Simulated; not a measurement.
# How long does CCSD(T) take for C6H8N2?

C6H8N2 (SMILES C=CCc1cnc[nH]1) has 16 atoms, and is taken here as neutral and with spin multiplicity 1. A run at the CCSD(T)/def2-SVP level (152 basis functions) finished in 45 s, on 4 threads of an Arm Neoverse V1.

Neighbour distances: C–N 1.31 to 1.38 Å, C–C 1.34 to 1.51 Å, N–H 1.01 Å, C–H 1.09 to 1.11 Å. Single points, run with an electronic-structure code. Each run used 4 threads of an Arm Neoverse V1.
- MP2 (def2-TZVPP, 360 functions; 8 frozen orbitals): 11 s; energy −342.23051 hartree, correlation energy −1.37018 hartree
- CCSD(T) (def2-SVP, 152 functions; 8 frozen orbitals): 45 s; energy −341.70714 hartree, correlation energy −1.22495 hartree

No cost ratio is given, since the runs differ in settings.

Another geometry was used too. Neighbour distances: C–N 1.30 to 1.37 Å, C–C 1.32 to 1.51 Å, N–H 1.01 Å, C–H 1.07 to 1.10 Å. Single point, run with an electronic-structure code. Settings: def2-SVP (152 functions); no search from other starts. r²SCAN-D4 took 2.4 s on 4 threads of an Arm Neoverse V1. Result: energy −342.47889 hartree.

The CCSD(T)/def2-SVP run was launched with `dft run input.yaml --threads 4 --pin off --max-ram 8700MiB --events-out events.jsonl --progress --plain --runs-dir runs`.

Each time is the wall time of a single run on a shared host, where other jobs can slow it. The times of the program are those of a development build of December 2026. Unless noted, its times include a search for a lower state from other starts. Results belong to these settings; their convergence is not shown here.
